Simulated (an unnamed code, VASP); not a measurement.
Timings for PaS: PBE, HSE06 and more

The system is a crystal of composition PaS. A run at the HSE06 level (2 atoms, 6×6×6 k mesh) took 2.8 min in the unnamed code, on 2 threads of an Arm Neoverse V1, building on an earlier run.

Cell: 2 atoms, space group F-43m, edges of 4.468 Å, angles of 60°, 31.53 Å³ per atom. Single points with forces, stress and populations, computed with the unnamed code. Settings: plane waves to 420 eV with PAW. Hardware for each run: 2 threads of an Arm Neoverse V1.

Method  k mesh  Gap (eV)  Pressure (GPa)  Largest force (eV/Å)  Net moment (μB)  Wall time  Notes
PBE+U   8×8×8   none      −2.5            0.000                 –                5.0 s      U = 3 eV on Pa; no spin polarisation
HSE06   6×6×6   none      −4.0            0.064                 0.20             2.8 min    spin-polarised; started from an earlier run; also fields on a grid

No cost ratio is given, since the runs differ in settings.

Another cell: 2 atoms, space group F-43m, edges of 4.356 Å, angles of 60°, 29.21 Å³ per atom. Single points with populations, computed with VASP 6.6.1. Settings: a 10×10×10 k mesh; spin-polarised.

Method  Basis                Gap (eV)  Pressure (GPa)  Net moment (μB)
PBEsol  PAW (Pa, S), 500 eV  none      −3.3            1.13
r²SCAN  PAW (Pa, S), 800 eV  none      1.2             1.39

The HSE06 run was launched with:
    dft run input.yaml --threads 2 --pin off --max-ram 3072MiB --backend cpu --events-out ev --progress --plain --runs-dir out

Each time is the wall time of a single run on a shared host, where other jobs can slow it. The times of the unnamed code are those of a development build of December 2026. With spin, its times can include a search for a lower state. The results hold for the settings shown, and need not be converged.
